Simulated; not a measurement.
# Timings for Ni2SeF2: PBE and r²SCAN

The system is a crystal of composition Ni2SeF2. A run at the r²SCAN level (5 atoms, 12×12×6 k mesh) finished in 12 min, on 1 thread of an Arm Neoverse V1.

Cell: 5 atoms, space group P-3m1, edges of 3.312, 3.312 and 7.453 Å, angles of 90°, 90° and 120°, 14.16 Å³ per atom. Single points with populations, run with an electronic-structure code. Settings: a 12×12×6 k mesh; spin-polarised. Each one ran with 1 thread of an Arm Neoverse V1.

| Method | Basis | Gap (eV) | Pressure (GPa) | Largest force (eV/Å) | Wall time | Notes |
| --- | --- | --- | --- | --- | --- | --- |
| PBE | PAW, 420 eV | 0.51 | – | – | 68 s | started from an earlier run; also analysis of states |
| r²SCAN | PAW, 500 eV | 1.31 | 0.1 | 0.403 | 12 min | also forces, stress, bands on a path, DOS, Bader charges and fields on a grid |

No cost ratio is given, since the runs differ in settings.

The r²SCAN run was launched with `dft run input.yaml --threads 1 --pin off --max-ram 2560MiB --backend cpu --events-out ev --progress --plain --runs-dir out`.

Each time is the wall time of a single run on a host shared with other jobs, which makes it rough. The program was a development build of December 2026, and later builds may differ in speed. With spin, its times can include a search for a lower state. Gaps are read on the k mesh, which can miss the band edges. Some runs may not have reached the lowest state. The results hold for the settings shown, and need not be converged.
